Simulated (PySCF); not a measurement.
C6H7FOS at 2 levels of theory: results, times and hardware

C6H7FOS (SMILES C#CC1(F)CCS(=O)C1) has 16 atoms, and is taken here as neutral and with spin multiplicity 1. An NMR calculation at the ωB97X-D/pcSseg-1 level (195 basis functions) took 47 s in PySCF, on 1 thread of an Intel Xeon at 2.7 GHz. Every run below took under a minute.

Neighbour distances include: S–O 1.50 Å, C–S 1.84 to 1.85 Å, C–F 1.39 Å, C–C 1.21 to 1.53 Å. NMR calculations, computed with PySCF 2.14.0 (with in-house routines). Settings: pcSseg-1 (195 functions); density fitting. Each run used 1 thread of an Intel Xeon at 2.7 GHz.

Method   Mean C shielding (ppm)  Mean H shielding (ppm)  HOMO–LUMO gap (eV)  Wall time  Notes
BLYP     101.5                   28.56                   4.47                53 s
ωB97X-D  111.6                   28.33                   10.78               47 s       continuum solvent, chloroform

No cost ratio is given, since the runs differ in settings.

Each time is the wall time of a single run on a shared host, where other jobs can slow it. The results hold for the settings shown, and need not be converged.
